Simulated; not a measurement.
# What PBE and RPA@PBE cost for SiPHF

SiPHF has 4 atoms, and is taken here with a charge of +1 and with spin multiplicity 1. A run at the RPA@PBE/cc-pVDZ level (55 basis functions) needed 13 s, on 1 thread of an AMD EPYC 7R13 (Zen 3).

Neighbour distances: Si–P 2.09 Å, P–F 1.60 Å, Si–H 1.51 Å. Single points, computed with an electronic-structure code. Settings: cc-pVDZ (55 functions); unrestricted. Each run used 1 thread of an AMD EPYC 7R13 (Zen 3).

| Method | Energy (hartree) | Correlation energy (hartree) | Wall time | Notes |
| --- | --- | --- | --- | --- |
| LDA | −727.83217 | – | 3.1 s |  |
| PBE | −730.50097 | – | 10 s |  |
| r²SCAN | −730.79844 | – | 29 s |  |
| HF | −729.33295 | – | 2.5 s |  |
| B3LYP | −730.92793 | – | 15 s |  |
| PBE0 | −730.54598 | – | 12 s |  |
| ωB97M-V | −730.82605 | – | 32 s |  |
| B2PLYP | −730.56249 | – | 12 s | 11 frozen orbitals |
| RPA@PBE | −729.88660 | −0.61692 | 13 s | 11 frozen orbitals |

No ratio to PBE is drawn for the higher levels, because of searches for a lower state. ⟨S²⟩ of the unrestricted determinant reaches 1.05, against 0.00 for a pure spin state.

The RPA@PBE run was launched with `dft run in.yaml --threads 1 --pin off --events-out ev --progress --plain --max-ram 2560MiB --backend cpu`.

Each time is the wall time of a single run on a host shared with other jobs, which makes it rough. The program was a development build of December 2026, and later builds may differ in speed. Unless noted, its times include a search for a lower state from other starts. The results hold for the settings shown, and need not be converged.
